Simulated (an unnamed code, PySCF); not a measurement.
Timings for C6H5ClO2: r²SCAN, CCSD(T) and more

C6H5ClO2 (SMILES Cc1ccc(Cl)oc1=O) has 14 atoms, and is taken here as neutral and with spin multiplicity 1. A run at the CCSD(T)/def2-SVP level (155 basis functions) needed 56 s in the unnamed code, on 4 threads of an Arm Neoverse V1.

Neighbour distances: C–Cl 1.73 Å, C–O 1.21 to 1.45 Å, C–C 1.37 to 1.50 Å, C–H 1.10 to 1.11 Å. Single points, run with the unnamed code. Hardware for each run: 4 threads of an Arm Neoverse V1.

Method   Basis                       Energy (hartree)  Correlation energy (hartree)  Wall time  Notes
MP2      def2-TZVPP (360 functions)  −841.08039        −1.60111                      15 s       13 frozen orbitals
CCSD(T)  def2-SVP (155 functions)    −840.26627        −1.38161                      56 s       13 frozen orbitals

No cost ratio is given, since the runs differ in settings.

Another geometry was used too. Neighbour distances: C–Cl 1.71 Å, C–O 1.20 to 1.39 Å, C–C 1.35 to 1.49 Å, C–H 1.07 to 1.09 Å. NMR calculation with field gradients, computed with PySCF 2.14.0 (with in-house routines). Settings: pcSseg-1 (185 functions); density fitting; PBE0. Result: mean C shielding 64.8 ppm, mean H shielding 27.73 ppm, HOMO–LUMO gap 5.03 eV.

Neighbour distances: C–Cl 1.71 Å, C–O 1.20 to 1.39 Å, C–C 1.35 to 1.49 Å, C–H 1.07 to 1.09 Å. Single point, run with the unnamed code. Settings: def2-SVP (155 functions); no search from other starts. r²SCAN-D4 took 2.4 s on 4 threads of an Arm Neoverse V1. Result: energy −841.63107 hartree.

The CCSD(T)/def2-SVP run was launched with:
    dft run input.yaml --threads 4 --pin off --max-ram 7830MiB --events-out events.jsonl --progress --plain --runs-dir runs

Times are wall-clock times, each measured once on a shared host, where other jobs can slow it. The times of the unnamed code are those of a development build of December 2026. Unless noted, its times include a search for a lower state from other starts. Results belong to these settings; their convergence is not shown here.
